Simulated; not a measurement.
# Timings for C4H3BrO: r²SCAN, CCSD(T) and more

C4H3BrO (SMILES C=C(Br)C=C=O) has 9 atoms, and is taken here as neutral and with spin multiplicity 1. A run at the CCSD(T)/def2-SVP level (117 basis functions) needed 20 s, on 2 threads of an Intel Xeon Platinum 8259CL (Cascade Lake).

Neighbour distances: C–Br 1.92 Å, C–O 1.16 Å, C–C 1.33 to 1.45 Å, C–H 1.09 Å. Single points, run with an electronic-structure code. Each run used 2 threads of an Intel Xeon Platinum 8259CL (Cascade Lake).
- MP2 (def2-TZVPP, 245 functions; 14 frozen orbitals): 11 s; energy −2801.65488 hartree, correlation energy −1.12687 hartree
- CCSD(T) (def2-SVP, 117 functions; 14 frozen orbitals): 20 s; energy −2800.93438 hartree, correlation energy −0.98761 hartree

No ratio is drawn from the two times, since the runs differ in settings.

Another geometry was used too. Neighbour distances: C–Br 1.92 Å, C–O 1.16 Å, C–C 1.30 to 1.45 Å, C–H 1.07 to 1.08 Å. Single point, computed with an electronic-structure code. Settings: def2-SVP (117 functions); no search from other starts. r²SCAN-D4 took 2.3 s on 2 threads of an Intel Xeon Platinum 8259CL (Cascade Lake). Result: energy −2802.93769 hartree.

The CCSD(T)/def2-SVP run was launched with `dft run input.yaml --threads 2 --pin off --max-ram 4350MiB --events-out events.jsonl --progress --plain --runs-dir runs`.

Each time is the wall time of a single run on a host shared with other jobs, which makes it rough. The times of the program are those of a development build of December 2026. Unless noted, its times include a search for a lower state from other starts. The results hold for the settings shown, and need not be converged.
